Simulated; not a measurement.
# How long does CCSDT(Q) take for Al2H2?

Al2H2 has 4 atoms, and is taken here as neutral and with spin multiplicity 5, which need not be its ground state. A run at the CCSDT(Q)/cc-pVTZ level (96 basis functions) took 14 s, on one NVIDIA H100 GPU and 2 threads of an AMD EPYC 7R13 (Zen 3).

Neighbour distances: Al–Al 2.55 Å, Al–H 1.59 Å. Single points, run with an electronic-structure code.

| Method | Basis | Energy (hartree) | Correlation energy (hartree) | Wall time | Hardware | Notes |
| --- | --- | --- | --- | --- | --- | --- |
| PBE | cc-pVTZ (96 functions) | −485.57440 | – | 9.5 s | 1 × NVIDIA H100 + 2 threads, AMD EPYC 7R13 (Zen 3) | unrestricted |
| r²SCAN | cc-pVTZ (96 functions) | −485.81010 | – | 10 s | 1 × NVIDIA H100 + 2 threads, AMD EPYC 7R13 (Zen 3) | unrestricted |
| HF | cc-pVTZ (96 functions) | −484.85646 | – | 2.3 s | 1 thread, AMD EPYC 7R13 (Zen 3) | unrestricted |
| B3LYP | cc-pVTZ (96 functions) | −485.88544 | – | 12 s | 1 × NVIDIA H100 + 2 threads, AMD EPYC 7R13 (Zen 3) | unrestricted |
| PBE0 | cc-pVTZ (96 functions) | −485.62428 | – | 10 s | 1 × NVIDIA H100 + 2 threads, AMD EPYC 7R13 (Zen 3) | unrestricted |
| ωB97M-V | cc-pVTZ (96 functions) | −485.78653 | – | 13 s | 1 × NVIDIA H100 + 2 threads, AMD EPYC 7R13 (Zen 3) | unrestricted |
| B2PLYP | cc-pVTZ (96 functions) | −485.60364 | – | 11 s | 1 × NVIDIA H100 + 2 threads, AMD EPYC 7R13 (Zen 3) | 10 frozen orbitals; unrestricted |
| RPA@PBE | cc-pVTZ (96 functions) | −485.09000 | −0.26543 | 13 s | 1 × NVIDIA H100 + 2 threads, AMD EPYC 7R13 (Zen 3) | 10 frozen orbitals; unrestricted |
| FIC-NEVPT4(SD)(6,8) | 6-31G (30 functions) | −484.82423 | – | 7.5 s | 1 thread, Arm Neoverse N1 | frozen core; restricted open-shell |
| CCSD(T) | cc-pVTZ (96 functions) | −484.97743 | −0.12096 | 6.5 s | 1 × NVIDIA H100 + 2 threads, AMD EPYC 7R13 (Zen 3) | 10 frozen orbitals; unrestricted |
| CCSD(T) | def2-QZVPP (200 functions) | −484.98962 | −0.12591 | 14 s | 1 × NVIDIA H100 + 2 threads, AMD EPYC 7R13 (Zen 3) | 10 frozen orbitals; unrestricted |
| CCSDT(Q) | cc-pVTZ (96 functions) | −484.97872 | −0.12225 | 14 s | 1 × NVIDIA H100 + 2 threads, AMD EPYC 7R13 (Zen 3) | 10 frozen orbitals; unrestricted |
| CCSDTQ | cc-pVDZ (46 functions) | −484.94113 | −0.10440 | 24 s | 1 × NVIDIA H100 + 2 threads, AMD EPYC 7R13 (Zen 3) | 10 frozen orbitals; unrestricted |
| full CI | 6-31G (30 functions) | −484.82731 | – | 59 s | 1 thread, Arm Neoverse N1 | 10 frozen orbitals; restricted open-shell |

No ratio to PBE/cc-pVTZ is drawn for the higher levels, because of different hardware or settings or searches for a lower state. CCSDT(Q)/cc-pVTZ lies 1.29 millihartree below CCSD(T)/cc-pVTZ. A busy host probably lengthened the run of CCSDTQ/cc-pVDZ.

The CCSDT(Q)/cc-pVTZ run was launched with `dft run in.yaml --threads 2 --pin off --events-out ev --progress --plain --max-ram 24576MiB --backend cuda --devices 0, --max-vram 18GiB`.

Times are wall-clock times, each measured once on a host shared with other jobs, which makes it rough. Other jobs may have used the GPU too. The times of the program are those of a development build of December 2026. Unless noted, its times include a search for a lower state from other starts. The results hold for the settings shown, and need not be converged.
